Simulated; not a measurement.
# What r²SCAN and CCSD(T) cost for C2H6FNSi2

C2H6FNSi2 (SMILES N#C[SiH2]C[SiH2]F) has 12 atoms, and is taken here as neutral and with spin multiplicity 1. A run at the CCSD(T)/def2-SVP level (122 basis functions) needed 20 s, on 2 threads of an Intel Xeon at 2.7 GHz. Every run below took under a minute.

Neighbour distances include: Si–F 1.65 Å, Si–C 1.87 to 1.89 Å, C–N 1.17 Å, Si–H 1.50 Å. Single points, computed with an electronic-structure code. Hardware for each run: 2 threads of an Intel Xeon at 2.7 GHz.

| Method | Basis | Energy (hartree) | Correlation energy (hartree) | Wall time | Notes |
| --- | --- | --- | --- | --- | --- |
| MP2 | def2-TZVPP (292 functions) | −812.18786 | −1.00610 | 19 s | 14 frozen orbitals |
| CCSD(T) | def2-SVP (122 functions) | −811.56769 | −0.87841 | 20 s | 14 frozen orbitals |

No cost ratio is given, since the runs differ in settings.

Another geometry was used too. Neighbour distances include: Si–F 1.61 Å, Si–C 1.87 to 1.90 Å, C–N 1.15 Å, Si–H 1.45 to 1.47 Å. Single point, run with an electronic-structure code. Settings: def2-SVP (122 functions); no search from other starts. r²SCAN-D4 took 1.9 s on 2 threads of an Intel Xeon at 2.7 GHz. Result: energy −812.91907 hartree.

The CCSD(T)/def2-SVP run was launched with `dft run input.yaml --threads 2 --pin off --max-ram 4350MiB --events-out events.jsonl --progress --plain --runs-dir runs`.

Times are wall-clock times, each measured once on a shared host, where other jobs can slow it. The times of the program are those of a development build of December 2026. Unless noted, its times include a search for a lower state from other starts. The results hold for the settings shown, and need not be converged.
